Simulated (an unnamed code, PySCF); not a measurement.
Timings for C3H12GeSi: r²SCAN, CCSD(T) and more

C3H12GeSi (SMILES C[CH2][GeH2][CH2][SiH3]) has 17 atoms, and is taken here as neutral and with spin multiplicity 1. A run at the CCSD(T)/def2-SVP level (152 basis functions) needed 31 s in the unnamed code, on 4 threads of an Arm Neoverse V1.

Neighbour distances include: Ge–C 1.96 Å, Si–C 1.88 Å, C–C 1.52 Å, Ge–H 1.54 to 1.55 Å. Single points, computed with the unnamed code. Hardware for each run: 4 threads of an Arm Neoverse V1.

Method   Basis                       Energy (hartree)  Correlation energy (hartree)  Wall time  Notes
MP2      def2-TZVPP (351 functions)  −2485.87952       −0.93237                      9.9 s      17 frozen orbitals
CCSD(T)  def2-SVP (152 functions)    −2485.32516       −0.87445                      31 s       17 frozen orbitals

No ratio is drawn from the two times, since the runs differ in settings.

Another geometry was used too. Neighbour distances include: Ge–C 1.97 to 1.98 Å, Si–C 1.90 Å, C–C 1.52 Å, Ge–H 1.51 to 1.52 Å. TDDFT calculation with polarisability and fields on a grid, run with PySCF 2.14.0 (with in-house routines). Settings: def2-SVPD (218 functions); density fitting; PBE0 (6 singlets and 2 triplets). Result: lowest singlet excitation 7.33 eV, HOMO–LUMO gap 8.43 eV.

Neighbour distances include: Ge–C 1.97 to 1.98 Å, Si–C 1.90 Å, C–C 1.52 Å, Ge–H 1.51 to 1.52 Å. Single point, computed with the unnamed code. Settings: def2-SVP (152 functions); no search from other starts. r²SCAN-D4 took 2.2 s on 4 threads of an Arm Neoverse V1. Result: energy −2487.48158 hartree.

The CCSD(T)/def2-SVP run was launched with:
    dft run input.yaml --threads 4 --pin off --max-ram 7830MiB --events-out events.jsonl --progress --plain --runs-dir runs

Times are wall-clock times, each measured once on a shared host, where other jobs can slow it. The times of the unnamed code are those of a development build of December 2026. Unless noted, its times include a search for a lower state from other starts. The results hold for the settings shown, and need not be converged.
